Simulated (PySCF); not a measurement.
# How long does ωB97X take for PmH2S2?

PmH2S2 has 5 atoms, and is taken here with a charge of +1 and with spin multiplicity 1. A run at the ωB97X level (79 basis functions) finished in 3.8 s in PySCF, on 2 threads of an Arm Neoverse V1, building on an earlier run. Every run below took under ten seconds.

Neighbour distances: Pm–S 2.54 Å, S–H 1.36 Å. Single points with forces, run with PySCF 2.14.0. Settings: Pm lcecp-1-SVP with ECP50, S def2-SVP, H def2-SVP (79 functions); density fitting; 4 f electrons in the core, outside the multiplicity; started from an earlier run. Each run used 2 threads of an Arm Neoverse V1.

| Method | Energy (hartree) | HOMO–LUMO gap (eV) | Wall time |
| --- | --- | --- | --- |
| TPSS | −831.34714 | 3.28 | 4.5 s |
| ωB97X | −831.27519 | 8.89 | 3.8 s |

No ratio is drawn from the two times, because of a start from an earlier run.

The ωB97X run was launched with `OMP_NUM_THREADS=2 python run.py`.

Each time is the wall time of a single run on a host shared with other jobs, which makes it rough. The results hold for the settings shown, and need not be converged.
